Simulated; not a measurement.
Ga2Al at 12 levels of theory: results, times and hardware

Ga2Al has 3 atoms, and is taken here as neutral and with spin multiplicity 6, which need not be its ground state. A run at the CCSDTQ/cc-pVDZ level (72 basis functions) took 55 s, on one NVIDIA H100 GPU and 2 threads of an AMD EPYC 7R13 (Zen 3). Every run below took under a minute.

Neighbour distances: Ga–Ga 2.56 Å, Ga–Al 2.56 to 3.00 Å. Single points, run with an electronic-structure code.

Method    Basis                    Energy (hartree)  Correlation energy (hartree)  Dipole (D)  Wall time  Hardware                                            Notes
PBE       cc-pVTZ (120 functions)  −4091.36106       –                             –           11 s       1 × NVIDIA H100 + 2 threads, AMD EPYC 7R13 (Zen 3)  unrestricted
revPBE    cc-pVTZ (120 functions)  −4091.75128       –                             –           5.5 s      1 × NVIDIA H100 + 2 threads, AMD EPYC 7R13 (Zen 3)  unrestricted
r²SCAN    cc-pVTZ (120 functions)  −4092.03169       –                             0.39        11 s       1 × NVIDIA H100 + 2 threads, AMD EPYC 7R13 (Zen 3)  unrestricted; also forces
HF        cc-pVTZ (120 functions)  −4088.40437       –                             –           16 s       1 thread, AMD EPYC 7R13 (Zen 3)                     unrestricted
B3LYP     cc-pVTZ (120 functions)  −4092.18206       –                             –           6.0 s      1 × NVIDIA H100 + 2 threads, AMD EPYC 7R13 (Zen 3)  unrestricted
PBE0      cc-pVTZ (120 functions)  −4091.46026       –                             0.28        7.5 s      1 × NVIDIA H100 + 2 threads, AMD EPYC 7R13 (Zen 3)  unrestricted; also forces
ωB97M-V   cc-pVTZ (120 functions)  −4091.83472       –                             0.64        16 s       1 × NVIDIA H100 + 2 threads, AMD EPYC 7R13 (Zen 3)  unrestricted; also forces
B2PLYP    cc-pVTZ (120 functions)  −4091.12180       –                             –           6.5 s      1 × NVIDIA H100 + 2 threads, AMD EPYC 7R13 (Zen 3)  33 frozen orbitals; unrestricted
RPA@PBE   cc-pVTZ (120 functions)  −4088.65383       −0.29922                      –           9.0 s      1 × NVIDIA H100 + 2 threads, AMD EPYC 7R13 (Zen 3)  33 frozen orbitals; unrestricted
CCSD(T)   cc-pVDZ (72 functions)   −4088.40289       −0.15053                      –           37 s       1 thread, AMD EPYC 7R13 (Zen 3)                     33 frozen orbitals; restricted open-shell; also forces
CCSDT(Q)  cc-pVTZ (120 functions)  −4088.57441       −0.17004                      –           20 s       1 × NVIDIA H100 + 2 threads, AMD EPYC 7R13 (Zen 3)  33 frozen orbitals; unrestricted
CCSDTQ    cc-pVDZ (72 functions)   −4088.40587       −0.15351                      –           55 s       1 × NVIDIA H100 + 2 threads, AMD EPYC 7R13 (Zen 3)  33 frozen orbitals; restricted open-shell

No ratio to PBE/cc-pVTZ is drawn for the higher levels, because of different hardware or settings or searches for a lower state. CCSDTQ/cc-pVDZ lies 2.98 millihartree below CCSD(T)/cc-pVDZ. The T1 diagnostic reaches 0.053, so coupled cluster is less dependable here than usual.

The CCSDTQ/cc-pVDZ run was launched with:
    dft run in.yaml --threads 2 --pin off --events-out ev --progress --plain --max-ram 24576MiB --backend cuda --devices 0, --max-vram 18GiB

Times are wall-clock times, each measured once on a shared host, where other jobs can slow it. Other jobs may have used the GPU too. The times of the program are those of a development build of December 2026. Unless noted, its times include a search for a lower state from other starts. The results hold for the settings shown, and need not be converged.
